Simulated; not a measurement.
# What PBE and CCSD(T) cost for Ge2F4

Ge2F4 has 6 atoms, and is taken here with a charge of +1 and with spin multiplicity 2. A run at the CCSD(T)/def2-SVP level (120 basis functions) finished in 70 s, on 4 threads of an Arm Neoverse V2, building on an earlier run. Every run below took under five minutes.

Neighbour distances: Ge–F 1.77 to 2.01 Å. Single points, run with an electronic-structure code. Settings: unrestricted; no search from other starts. Hardware for each run: 4 threads of an Arm Neoverse V2.
- PBE-D4 (def2-TZVP, 220 functions; started from an earlier run): 3.6 s; energy −4552.39822 hartree
- BHLYP-D4 (def2-TZVP, 220 functions; started from an earlier run): 7.5 s; energy −4553.17903 hartree
- PBE0-D4 (def2-TZVP, 220 functions): 6.5 s; energy −4552.46525 hartree
- CCSD(T) (def2-SVP, 120 functions; 22 frozen orbitals; started from an earlier run): 70 s; energy −4548.61375 hartree, correlation energy −1.19183 hartree

No ratio to PBE-D4/def2-TZVP is drawn for BHLYP-D4/def2-TZVP, PBE0-D4/def2-TZVP or CCSD(T)/def2-SVP, because of different settings or a start from an earlier run.

The CCSD(T)/def2-SVP run was launched with `dft run in.yaml --threads 4 --pin off --events-out ev --progress --plain --max-ram 4787MiB`.

Times are wall-clock times, each measured once on a shared host, where other jobs can slow it. The times of the program are those of a development build of December 2026. Results belong to these settings; their convergence is not shown here.
